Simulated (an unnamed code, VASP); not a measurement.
# BiSI at 6 levels of theory: results, times and hardware

The system is a slab of composition BiSI. A run at the HSE06 level (3 atoms, 6×6×1 k mesh) finished in 84 s in the unnamed code, on 4 threads of an AMD EPYC 9R45 (Zen 5).

Cell: 3 atoms, edges of 4.062, 4.062 and 30.821 Å, angles of 90°, 90° and 120°. Single points with forces and stress, run with the unnamed code. Settings: no spin polarisation.

| Method | Basis | k mesh | Gap (eV) | Largest force (eV/Å) | Wall time | Hardware | Notes |
| --- | --- | --- | --- | --- | --- | --- | --- |
| PBE | PAW, 420 eV | 6×6×1 | 1.54 | 0.138 | 4.5 s | 4 threads, Arm Neoverse N1 |  |
| r²SCAN | PAW, 500 eV | 12×12×1 | 1.79 | 0.004 | 6.8 s | 4 threads, AMD EPYC 9R45 (Zen 5) | also bands on a path |
| HF | PAW, 420 eV | 6×6×1 | 7.15 | 0.486 | 2.6 min | 4 threads, AMD EPYC 9R45 (Zen 5) | also bands on a path and fields on a grid |
| HSE06 | PAW, 420 eV | 6×6×1 | 2.15 | 0.176 | 84 s | 4 threads, AMD EPYC 9R45 (Zen 5) | also bands on a path |
| HSE06 | PAW, 420 eV | 6×6×1 | 2.15 | 0.176 | 32 s | 1 × NVIDIA H100 + 2 threads, AMD EPYC 7R13 (Zen 3) | also bands on a path |
| PBE0 | PAW, 420 eV | 6×6×1 | 2.81 | 0.188 | 92 s | 4 threads, AMD EPYC 9R45 (Zen 5) | also bands on a path and fields on a grid |

At the same numerical settings on the same kind of machine, PBE0 took about 0.58 times as long as HF. A ratio under one can come from fewer iterations or a quieter host. No ratio to HF is drawn for HSE06 (CPU) or HSE06 (GPU), since the runs differ in hardware or settings. The gap is 0.61 eV wider with HSE06 (CPU) than with PBE.

The cell is the same as above. Single points with forces and stress, computed with VASP 6.6.1. Settings: a 6×6×1 k mesh; no spin polarisation. Each one ran with 1 MPI rank on an AMD EPYC (Zen 5).

| Method | Basis | Gap (eV) | Largest force (eV/Å) |
| --- | --- | --- | --- |
| PBE | PAW (Bi_d, I, S), 400 eV | 1.54 | 0.139 |
| r²SCAN | PAW (Bi_d, I, S), 440 eV | 1.79 | 0.007 |
| HSE06 | PAW (Bi_d, I, S), 400 eV | 2.16 | 0.178 |

From PBE to HSE06 the gap goes from 1.54 to 2.16 eV.

The starting cell is the same as above. Relaxation of the atoms and part of the cell, computed with the unnamed code. Further output: fields on a grid. Settings: plane waves to 420 eV with PAW; a 6×6×1 k mesh; no spin polarisation. HSE06 took 4.8 min on 4 threads of an AMD EPYC 9R45 (Zen 5). Result: gap 2.18 eV.

Another structure of this composition, at the start: 3 atoms, edges of 4.089, 4.089 and 30.821 Å, angles of 90°, 90° and 120°. Relaxations of the atoms and part of the cell, run with the unnamed code. Settings: a 6×6×1 k mesh; no spin polarisation. Each run used 4 threads of an AMD EPYC 9R45 (Zen 5).

| Method | Basis | Gap (eV) | Wall time | Notes |
| --- | --- | --- | --- | --- |
| LDA | PAW, 420 eV | 1.37 | 4.8 s |  |
| r²SCAN | PAW, 500 eV | 1.79 | 13 s | also fields on a grid |

No cost ratio is given, since the runs differ in settings.

The HSE06 (unnamed code, single point, CPU) run was launched with `dft run input.yaml --threads 4 --pin off --max-ram 5529MiB --backend cpu --events-out ev --progress --plain --runs-dir out`.

Times are wall-clock times, each measured once on a host shared with other jobs, which makes it rough. Other jobs may have used the GPU too. The times of the unnamed code are those of a development build of December 2026. Gaps lie between the cell's highest filled and lowest empty level on the k mesh. Results belong to these settings; their convergence is not shown here.
